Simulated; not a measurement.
# The cost of calculations on Ga4As4H14

Ga4As4H14 has 22 atoms, and is taken here as neutral and with spin multiplicity 3, which need not be its ground state. A run at the PBE0-D4/def2-TZVP level (468 basis functions) finished in 20 s, on one NVIDIA H100 GPU and 2 threads of an AMD EPYC 7R13 (Zen 3). Every run below took under five minutes.

Neighbour distances: Ga–As 2.49 to 2.58 Å, As–H 1.53 Å, Ga–H 1.57 to 1.58 Å. Single points, run with an electronic-structure code. Settings: def2-TZVP (468 functions); density fitting. Hardware for each run: one NVIDIA H100 GPU and 2 threads of an AMD EPYC 7R13 (Zen 3).
- PBE-D4 (unrestricted; no search from other starts; started from an earlier run): 19 s; energy −16648.78465 hartree
- B3LYP5 (restricted open-shell): 3.1 min; energy −16650.56842 hartree
- PBE0-D4 (unrestricted; no search from other starts): 20 s; energy −16649.20157 hartree

No ratio to PBE-D4 is drawn for B3LYP5 or PBE0-D4, since the runs differ in settings.

The PBE0-D4 run was launched with `dft run in.yaml --threads 2 --pin off --events-out ev --progress --plain --max-ram 32768MiB --backend cuda --devices 0, --max-vram 18GiB`.

Times are wall-clock times, each measured once on a host shared with other jobs, which makes it rough. Other jobs may have used the GPU too. The program was a development build of December 2026, and later builds may differ in speed. Unless noted, its times include a search for a lower state from other starts. The results hold for the settings shown, and need not be converged.
